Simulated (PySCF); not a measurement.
# The cost of calculations on C6H12NP

C6H12NP (SMILES CC=P1(N(C)C)C=C1) has 20 atoms, and is taken here as neutral and with spin multiplicity 1. An NMR calculation at the PBE0/pcSseg-1 level (203 basis functions) took 46 s in PySCF, on 1 thread of an Intel Xeon Platinum 8259CL (Cascade Lake). Every run below took under five minutes.

Neighbour distances include: P–N 1.68 Å, C–P 1.66 to 1.79 Å, C–N 1.44 Å, C–C 1.35 to 1.50 Å. NMR calculations, computed with PySCF 2.14.0 (with in-house routines). Settings: pcSseg-1 (203 functions); density fitting. Each one ran with 1 thread of an Intel Xeon Platinum 8259CL (Cascade Lake).
- KT2: 75 s; mean C shielding 111.5 ppm, mean H shielding 27.81 ppm, HOMO–LUMO gap 2.33 eV
- PBE0 (continuum solvent, dimethylsulfoxide): 46 s; mean C shielding 111.5 ppm, mean H shielding 27.95 ppm, HOMO–LUMO gap 4.54 eV

No cost ratio is given, since the runs differ in settings.

Each time is the wall time of a single run on a shared host, where other jobs can slow it. The results hold for the settings shown, and need not be converged.
